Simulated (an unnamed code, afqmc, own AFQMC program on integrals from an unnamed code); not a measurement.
# The cost of calculations on N2H

N2H has 3 atoms, and is taken here as neutral and with spin multiplicity 6, which need not be its ground state. A run at the CCSD(T)/def2-QZVPP level (144 basis functions) finished in 22 s in the unnamed code, on one NVIDIA H100 GPU and 1 thread of an AMD EPYC 7R13 (Zen 3).

Neighbour distances: N–N 1.44 Å, N–H 1.03 Å. Single points, run with the unnamed code. Settings: unrestricted.

| Method | Basis | Energy (hartree) | Correlation energy (hartree) | Wall time | Hardware | Notes |
| --- | --- | --- | --- | --- | --- | --- |
| PBE | cc-pVDZ (33 functions) | −109.43435 | – | 0.54 s | 1 thread, AMD EPYC 7R13 (Zen 3) |  |
| revPBE | cc-pVDZ (33 functions) | −109.53898 | – | 0.54 s | 1 thread, AMD EPYC 7R13 (Zen 3) |  |
| r²SCAN | cc-pVDZ (33 functions) | −109.51535 | – | 1.1 s | 1 thread, AMD EPYC 7R13 (Zen 3) |  |
| HF | cc-pVDZ (33 functions) | −109.04643 | – | 0.24 s | 1 thread, AMD EPYC 7R13 (Zen 3) |  |
| B3LYP | cc-pVDZ (33 functions) | −109.56025 | – | 0.45 s | 1 thread, AMD EPYC 7R13 (Zen 3) |  |
| PBE0 | cc-pVDZ (33 functions) | −109.44062 | – | 0.45 s | 1 thread, AMD EPYC 7R13 (Zen 3) |  |
| ωB97M-V | cc-pVDZ (33 functions) | −109.51624 | – | 1.5 s | 1 thread, AMD EPYC 7R13 (Zen 3) |  |
| B2PLYP | cc-pVDZ (33 functions) | −109.45552 | – | 0.60 s | 1 thread, AMD EPYC 7R13 (Zen 3) | 2 frozen orbitals |
| RPA@PBE | cc-pVDZ (33 functions) | −109.41869 | −0.39520 | 0.73 s | 1 thread, AMD EPYC 7R13 (Zen 3) | 2 frozen orbitals |
| CCSD(T) | def2-TZVPP (76 functions) | −109.39110 | −0.29880 | 11 s | 1 thread, AMD EPYC 7R13 (Zen 3) | 2 frozen orbitals |
| CCSD(T) | def2-QZVPP (144 functions) | −109.42350 | −0.31684 | 22 s | 1 × NVIDIA H100 + 1 thread, AMD EPYC 7R13 (Zen 3) | 2 frozen orbitals |
| CCSDT(Q) | cc-pVDZ (33 functions) | −109.29102 | −0.24458 | 10 s | 1 thread, AMD EPYC 7R13 (Zen 3) | 2 frozen orbitals |
| CCSDTQ | cc-pVDZ (33 functions) | −109.29111 | −0.24467 | 43 s | 1 × NVIDIA H100 + 2 threads, AMD EPYC 7R13 (Zen 3) | 2 frozen orbitals |

No ratio to PBE/cc-pVDZ is drawn for the higher levels, because of different hardware or settings or searches for a lower state. The T1 diagnostic reaches 0.087, so coupled cluster is less dependable here than usual.

The geometry is the same as above. Single point, computed with afqmc (an in-house AFQMC program). Settings: cc-pVDZ (33 functions); unrestricted; 11 correlated electrons; integrals made beforehand. AFQMC/CISD (phaseless, with the CISD trial state; statistical error 0.16 millihartree) result: energy −109.28895 hartree.

The CCSD(T)/def2-QZVPP run was launched with `dft run in.yaml --threads 1 --pin off --events-out ev --progress --plain --max-ram 24576MiB --backend cuda --devices 0, --max-vram 18GiB`.

Each time is the wall time of a single run on a shared host, where other jobs can slow it. Other jobs may have used the GPU too. The times of the unnamed code are those of a development build of December 2026. Unless noted, its times include a search for a lower state from other starts. Results belong to these settings; their convergence is not shown here.
